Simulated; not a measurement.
The cost of calculations on MgSi2H6O2

MgSi2H6O2 has 11 atoms, and is taken here with a charge of +1 and with spin multiplicity 2. A run at the revPBE0-D4/cc-pVDZ level (112 basis functions) needed 26 s, on 4 threads of an Arm Neoverse V2.

Neighbour distances: Si–O 1.61 Å, Mg–O 1.78 Å, Si–H 1.49 Å. Single points with forces, run with an electronic-structure code. Settings: cc-pVDZ (112 functions). Hardware for each run: 4 threads of an Arm Neoverse V2.

Method      Energy (hartree)  Wall time  Notes
revPBE      −932.70539        13 s       unrestricted; density fitting
revPBE0-D4  −932.68942        26 s       restricted open-shell

No cost ratio is given, since the runs differ in settings.

The revPBE0-D4 run was launched with:
    dft run in.yaml --threads 4 --pin off --events-out ev --progress --plain --max-ram 10444MiB

Each time is the wall time of a single run on a host shared with other jobs, which makes it rough. The program was a development build of December 2026, and later builds may differ in speed. Unless noted, its times include a search for a lower state from other starts. The results hold for the settings shown, and need not be converged.
